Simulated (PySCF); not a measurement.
# The cost of calculations on NdH2O2

NdH2O2 has 5 atoms, and is taken here with a charge of +1 and with spin multiplicity 1. A run at the B3LYP level (71 basis functions) needed 2.2 s in PySCF, on 2 threads of an Arm Neoverse V1, building on an earlier run.

Neighbour distances: Nd–O 2.01 Å, O–H 0.96 Å. Single points with forces, run with PySCF 2.14.0. Settings: Nd lcecp-1-SVP with ECP49, O def2-SVP, H def2-SVP (71 functions); density fitting; 3 f electrons in the core, outside the multiplicity; started from an earlier run. Hardware for each run: 2 threads of an Arm Neoverse V1.

| Method | Energy (hartree) | HOMO–LUMO gap (eV) | Wall time |
| --- | --- | --- | --- |
| BLYP | −185.30659 | 4.28 | 2.7 s |
| B3LYP | −185.36552 | 6.14 | 2.2 s |

No ratio is drawn from the two times, because of a start from an earlier run.

The B3LYP run was launched with `OMP_NUM_THREADS=2 python run.py`.

Each time is the wall time of a single run on a host shared with other jobs, which makes it rough. The results hold for the settings shown, and need not be converged.
